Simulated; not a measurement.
# C2H7BSSi: results and run times by method

C2H7BSSi (SMILES [SiH3]CBC=S) has 12 atoms, and is taken here as neutral and with spin multiplicity 1. A run at the CCSD(T)/def2-TZVPP level (275 basis functions) needed 54 s, on 4 threads of an Intel Xeon 6975P-C (Granite Rapids). Every run below took under a minute.

Neighbour distances include: C–S 1.62 Å, Si–C 1.89 Å, B–C 1.54 to 1.55 Å, Si–H 1.48 to 1.49 Å. Single points, computed with an electronic-structure code. Each one ran with 4 threads of an Intel Xeon 6975P-C (Granite Rapids).

| Method | Basis | Energy (hartree) | Correlation energy (hartree) | HOMO–LUMO gap (eV) | Dipole (D) | Wall time | Notes |
| --- | --- | --- | --- | --- | --- | --- | --- |
| LDA | def2-TZVPP (275 functions) | −789.39850 | – | 2.05 | – | 1.0 s |  |
| revPBE-D4 | def2-TZVPP (275 functions) | −792.85158 | – | 2.16 | – | 1.4 s |  |
| B97M-V | def2-TZVPP (275 functions) | −792.82518 | – | 2.55 | – | 4.6 s |  |
| r²SCAN-D4 | def2-TZVPP (275 functions) | −792.86470 | – | 2.43 | 2.00 | 3.0 s | also forces |
| BHLYP-D4 | def2-TZVPP (275 functions) | −792.93099 | – | 6.33 | – | 2.1 s |  |
| HSE06-D4 | def2-TZVPP (275 functions) | −792.57126 | – | 3.42 | – | 2.3 s |  |
| PBE0-D4 | def2-TZVPP (275 functions) | −792.59274 | – | 4.20 | – | 2.1 s |  |
| PBE-QIDH | def2-TZVPP (275 functions) | −792.39588 | – | – | – | 4.6 s | 13 frozen orbitals |
| MP2 | def2-QZVPP (521 functions) | −791.79501 | −0.78329 | – | – | 22 s | 13 frozen orbitals |
| RPA@PBE | def2-TZVPP (275 functions) | −792.21444 | −1.29260 | – | – | 4.6 s | 13 frozen orbitals |
| CCSD(T) | def2-TZVPP (275 functions) | −791.81725 | −0.83043 | – | – | 54 s | 13 frozen orbitals |

On like hardware and at like settings, PBE-QIDH/def2-TZVPP took about 4.6 times as long as LDA/def2-TZVPP, RPA@PBE/def2-TZVPP about 4.6 times and CCSD(T)/def2-TZVPP about 54 times. No ratio to LDA/def2-TZVPP is drawn for r²SCAN-D4/def2-TZVPP or MP2/def2-QZVPP, since the runs differ in settings.

The CCSD(T)/def2-TZVPP run was launched with `dft run in.yaml --threads 4 --pin off --events-out ev --progress --plain --max-ram 10444MiB`.

Each time is the wall time of a single run on a host shared with other jobs, which makes it rough. The program was a development build of December 2026, and later builds may differ in speed. Unless noted, its times include a search for a lower state from other starts. Results belong to these settings; their convergence is not shown here.
